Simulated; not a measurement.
# Hf2Hg: results and run times by method

The system is a crystal of composition Hf2Hg. A relaxation of cell and atoms at the r²SCAN level (3 atoms, 20×20×20 k mesh) took 3.7 min, on 4 threads of an Arm Neoverse V2.

Starting cell: 3 atoms, space group I4/mmm, edges of 6.261 Å, angles of 149.2°, 149.2° and 44.2°, 21.45 Å³ per atom. Relaxations of cell and atoms, computed with an electronic-structure code. Settings: a 20×20×20 k mesh; no spin polarisation.
- PBE (plane waves to 420 eV with PAW): 19 min on 1 thread of an Intel Xeon at 2.5 GHz (Skylake/Cascade Lake); relaxed volume 21.91 Å³/atom, no gap
- r²SCAN (plane waves to 500 eV with PAW): 3.7 min on 4 threads of an Arm Neoverse V2; relaxed volume 21.50 Å³/atom, no gap

No cost ratio is given, since the runs differ in hardware and settings.

The r²SCAN run was launched with `dft run input.yaml --threads 4 --pin off --max-ram 8192MiB --backend cpu --events-out ev --progress --plain --runs-dir out`.

Times are wall-clock times, each measured once on a shared host, where other jobs can slow it. The times of the program are those of a development build of December 2026. Results belong to these settings; their convergence is not shown here.
